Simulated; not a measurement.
# The cost of calculations on C3H4Ca

C3H4Ca has 8 atoms, and is taken here as neutral and with spin multiplicity 1. A run at the r²SCAN-D4/def2-SVP level (86 basis functions) finished in 3.3 s, on 2 threads of an Intel Xeon at 2.5 GHz (Skylake/Cascade Lake). Every run below took under ten seconds.

Neighbour distances: Ca–C 2.50 Å, C–C 1.26 to 1.50 Å, C–H 1.07 to 1.10 Å. Single points, computed with an electronic-structure code. Each run used 2 threads of an Intel Xeon at 2.5 GHz (Skylake/Cascade Lake).
- r²SCAN-D4 (def2-SVP, 86 functions; no search from other starts): 3.3 s; energy −793.89194 hartree, HOMO–LUMO gap 0.65 eV
- HF (STO-3G, 32 functions): 0.54 s; energy −784.35459 hartree

No ratio is drawn from the two times, since the runs differ in settings.

The r²SCAN-D4/def2-SVP run was launched with `dft run input.yaml --threads 2 --pin off --max-ram 4350MiB --events-out events.jsonl --progress --plain --runs-dir runs`.

Times are wall-clock times, each measured once on a host shared with other jobs, which makes it rough. The times of the program are those of a development build of December 2026. Unless noted, its times include a search for a lower state from other starts. Results belong to these settings; their convergence is not shown here.
